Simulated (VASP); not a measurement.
# The cost of calculations on Ga6Sb6

The system is a supercell of composition Ga6Sb6. A run at the r²SCAN level (12 atoms, 9×9×2 k mesh) finished in 24 min in VASP, with 1 MPI rank on an AMD EPYC (Zen 5).

Cell: 12 atoms, edges of 4.337, 4.337 and 21.246 Å, angles of 90°, 90° and 120°, 28.84 Å³ per atom. Single point with forces and stress, computed with VASP 6.6.1. Settings: plane waves to 440 eV with PAW (Ga_d, Sb); a 9×9×2 k mesh; no spin polarisation. r²SCAN took 24 min with 1 MPI rank on an AMD EPYC (Zen 5). Result: gap 0.39 eV, pressure 0.0 GPa.

The time of r²SCAN includes a first step with PBE, which took 5.6 min.

Another structure of this composition: 12 atoms, edges of 4.394, 4.394 and 21.527 Å, angles of 90°, 90° and 120°, 30.00 Å³ per atom. Single point with forces, stress and fields on a grid, computed with VASP 6.6.1. Settings: plane waves to 400 eV with PAW (Ga_d, Sb); a 9×9×2 k mesh; no spin polarisation. PBE took 6.5 min with 1 MPI rank on an AMD EPYC (Zen 5). Result: no gap, pressure −0.1 GPa.

Each step of the r²SCAN run was launched with `mpirun -np 1 vasp_std > vasp.out`.

Each time is the wall time of a single run on a shared host, where other jobs can slow it. Gaps lie between the cell's highest filled and lowest empty level on the k mesh. The results hold for the settings shown, and need not be converged.
